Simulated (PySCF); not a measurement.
# The cost of calculations on C3H5NO2

C3H5NO2 (SMILES CC(=O)C(=N)O) has 11 atoms, and is taken here as neutral and with spin multiplicity 1. A run at the ωB97X-D3(BJ)/def2-TZVP level (216 basis functions) finished in 11 s in PySCF, on 1 thread of an Intel Xeon Platinum 8488C (Sapphire Rapids). Every run below took under a minute.

Neighbour distances include: C–O 1.20 to 1.34 Å, C–N 1.27 Å, C–C 1.50 to 1.52 Å, O–H 0.97 Å. TDDFT calculation with polarisability, computed with PySCF 2.14.0 (with in-house routines). Settings: def2-SVPD (166 functions); density fitting. CAM-B3LYP (6 singlets) took 15 s on 1 thread of an Intel Xeon Platinum 8488C (Sapphire Rapids). Result: lowest singlet excitation 3.80 eV, HOMO–LUMO gap 8.39 eV.

The geometry is the same as above. Single point, computed with PySCF 2.14.0 (with in-house routines). Settings: def2-TZVP (216 functions); density fitting. ωB97X-D3(BJ) took 11 s on 1 thread of an Intel Xeon Platinum 8488C (Sapphire Rapids). Result: energy −322.73789 hartree, HOMO–LUMO gap 10.62 eV, dipole 3.03 D.

Each time is the wall time of a single run on a host shared with other jobs, which makes it rough. Results belong to these settings; their convergence is not shown here.
